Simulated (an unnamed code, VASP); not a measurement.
# How long does HSE06 take for Ga8Al8N16?

The system is an interface cell of composition Ga8Al8N16. A run at the HSE06 level (32 atoms, 4×4×1 k mesh) finished in 28 s in the unnamed code, on one NVIDIA H100 GPU and 4 threads of an AMD EPYC 7R13 (Zen 3).

Cell: 32 atoms, edges of 3.181, 3.181 and 34.919 Å, angles of 90°. Single points with forces, populations and analysis of states, computed with the unnamed code. Settings: a 4×4×1 k mesh; no spin polarisation. Hardware for each run: one NVIDIA H100 GPU and 4 threads of an AMD EPYC 7R13 (Zen 3).

| Method | Basis | Gap (eV) | Largest force (eV/Å) | Wall time | Notes |
| --- | --- | --- | --- | --- | --- |
| r²SCAN | PAW, 500 eV | 2.53 | 0.078 | 4.5 s | also fields on a grid |
| HSE06 | PAW, 420 eV | 3.37 | 0.053 | 28 s |  |

No ratio is drawn from the two times, since the runs differ in settings.

Another structure of this composition: 32 atoms, edges of 5.073, 3.114 and 21.916 Å, angles of 90°. Single point with forces and stress, run with VASP 6.6.1. Settings: plane waves to 520 eV with PAW (Al, Ga_d, N); a 4×6×1 k mesh; no spin polarisation; PBEsol. Result: gap 2.49 eV, largest force 0.014 eV/Å.

Another structure of this composition, at the start: 32 atoms, edges of 3.107, 4.978 and 25.289 Å, angles of 90°, 60.6° and 90°. Relaxation of the atoms and part of the cell, computed with the unnamed code. Further output: populations and fields on a grid. Settings: plane waves to 500 eV with PAW; a 9×6×1 k mesh; no spin polarisation. r²SCAN took 4.0 min on 4 threads of an Intel Xeon Platinum 8488C (Sapphire Rapids). Result: gap 3.11 eV.

The HSE06 run was launched with `dft run in.yaml --threads 4 --pin off --max-ram 42750MiB --runs-dir r --events-out ev --progress --plain --backend cuda --devices 0, --max-vram 37GiB`.

Each time is the wall time of a single run on a shared host, where other jobs can slow it. Other jobs may have used the GPU too. The times of the unnamed code are those of a development build of December 2026. Gaps lie between the cell's highest filled and lowest empty level on the k mesh. Results belong to these settings; their convergence is not shown here.
